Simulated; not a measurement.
# The cost of calculations on C4H8BFN2

C4H8BFN2 (SMILES CC(CF)B(N)C#N) has 16 atoms, and is taken here as neutral and with spin multiplicity 1. A run at the CCSD(T)/def2-SVP level (152 basis functions) took 46 s, on 4 threads of an Arm Neoverse V1.

Neighbour distances include: C–F 1.40 Å, C–N 1.16 Å, C–C 1.53 to 1.54 Å, B–N 1.39 Å. Single points, run with an electronic-structure code. Each run used 4 threads of an Arm Neoverse V1.

| Method | Basis | Energy (hartree) | Correlation energy (hartree) | Wall time | Notes |
| --- | --- | --- | --- | --- | --- |
| MP2 | def2-TZVPP (360 functions) | −390.77881 | −1.40967 | 11 s | 8 frozen orbitals |
| CCSD(T) | def2-SVP (152 functions) | −390.15188 | −1.23338 | 46 s | 8 frozen orbitals |

No cost ratio is given, since the runs differ in settings.

Another geometry was used too. Neighbour distances include: C–F 1.38 Å, C–N 1.15 Å, C–C 1.53 to 1.54 Å, B–N 1.38 Å. Single point, run with an electronic-structure code. Settings: def2-SVP (152 functions); no search from other starts. r²SCAN-D4 took 2.0 s on 4 threads of an Arm Neoverse V1. Result: energy −390.97441 hartree.

The CCSD(T)/def2-SVP run was launched with `dft run input.yaml --threads 4 --pin off --max-ram 7830MiB --events-out events.jsonl --progress --plain --runs-dir runs`.

Times are wall-clock times, each measured once on a shared host, where other jobs can slow it. The program was a development build of December 2026, and later builds may differ in speed. Unless noted, its times include a search for a lower state from other starts. The results hold for the settings shown, and need not be converged.
